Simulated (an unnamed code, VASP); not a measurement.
# Timings for Ga16Sb16H: PBE, PBE0 and more

The system is a supercell of composition Ga16Sb16H with a charge of +1 per cell. A run at the PBE0 level (33 atoms, 1×1×1 k mesh) needed 34 min in VASP, with 1 MPI rank on an Intel Xeon.

Cell: 33 atoms, edges of 10.622 Å, angles of 109.5°, 27.96 Å³ per atom. Single points with forces and stress, computed with VASP 6.6.1. Settings: plane waves to 400 eV with PAW (Ga_d, H, Sb); a 1×1×1 k mesh; no spin polarisation.

| Method | Largest force (eV/Å) | Wall time | Hardware | Notes |
| --- | --- | --- | --- | --- |
| PBE | 0.073 | 4.5 min | 1 MPI rank, Intel Xeon Platinum 8488C (Sapphire Rapids) |  |
| PBE0 | 0.734 | 34 min | 1 MPI rank, Intel Xeon | PRECFOCK = Fast; also fields on a grid |

No cost ratio is given, since the runs differ in hardware and settings. The time of PBE0 includes a first step with PBE, which took 3.4 min.

Cell: 33 atoms, edges of 10.622 Å, angles of 109.5°, 27.96 Å³ per atom. Its atoms' positions may differ from those above. Single points with forces, run with the unnamed code. Settings: no spin polarisation. Each run used 8 threads of an Arm Neoverse V2.

| Method | Basis | k mesh | Gap (eV) | Largest force (eV/Å) |
| --- | --- | --- | --- | --- |
| PBE | PAW (an earlier set), 420 eV | 2×2×2 shifted | 1.17 | 0.144 |
| r²SCAN | PAW (an earlier set), 500 eV | 1×1×1 shifted | 1.40 | 0.198 |

Each step of the PBE0 run was launched with `mpirun -np 1 vasp_gam > vasp.out`.

Each time is the wall time of a single run on a host shared with other jobs, which makes it rough. The unnamed code was a development build of December 2026. Gaps lie between the cell's highest filled and lowest empty level on the k mesh. The 1×1×1 mesh is coarse, and a denser one would cost more. The results hold for the settings shown, and need not be converged.
